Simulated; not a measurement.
# Timings for C5H7BO: r²SCAN, CCSD(T) and more

C5H7BO (SMILES BC1=CC(O)=CC1) has 14 atoms, and is taken here as neutral and with spin multiplicity 1. A run at the CCSD(T)/def2-SVP level (133 basis functions) finished in 14 s, on 2 threads of an Intel Xeon 6975P-C (Granite Rapids).

Neighbour distances include: C–O 1.35 Å, C–C 1.36 to 1.51 Å, B–C 1.52 Å, O–H 0.97 Å. Single points, computed with an electronic-structure code. Hardware for each run: 2 threads of an Intel Xeon 6975P-C (Granite Rapids).

| Method | Basis | Energy (hartree) | Correlation energy (hartree) | Wall time | Notes |
| --- | --- | --- | --- | --- | --- |
| MP2 | def2-TZVPP (315 functions) | −294.15549 | −1.13368 | 11 s | 7 frozen orbitals |
| CCSD(T) | def2-SVP (133 functions) | −293.70509 | −1.01417 | 14 s | 7 frozen orbitals |

No cost ratio is given, since the runs differ in settings.

Another geometry was used too. Neighbour distances include: C–O 1.36 Å, C–C 1.35 to 1.51 Å, B–C 1.52 Å, O–H 0.96 Å. Single point, run with an electronic-structure code. Settings: def2-SVP (133 functions); no search from other starts. r²SCAN-D4 took 2.1 s on 2 threads of an Intel Xeon 6975P-C (Granite Rapids). Result: energy −294.37488 hartree, HOMO–LUMO gap 2.90 eV.

The CCSD(T)/def2-SVP run was launched with `dft run input.yaml --threads 2 --pin off --max-ram 5220MiB --events-out events.jsonl --progress --plain --runs-dir runs`.

Each time is the wall time of a single run on a shared host, where other jobs can slow it. The times of the program are those of a development build of December 2026. Unless noted, its times include a search for a lower state from other starts. Results belong to these settings; their convergence is not shown here.
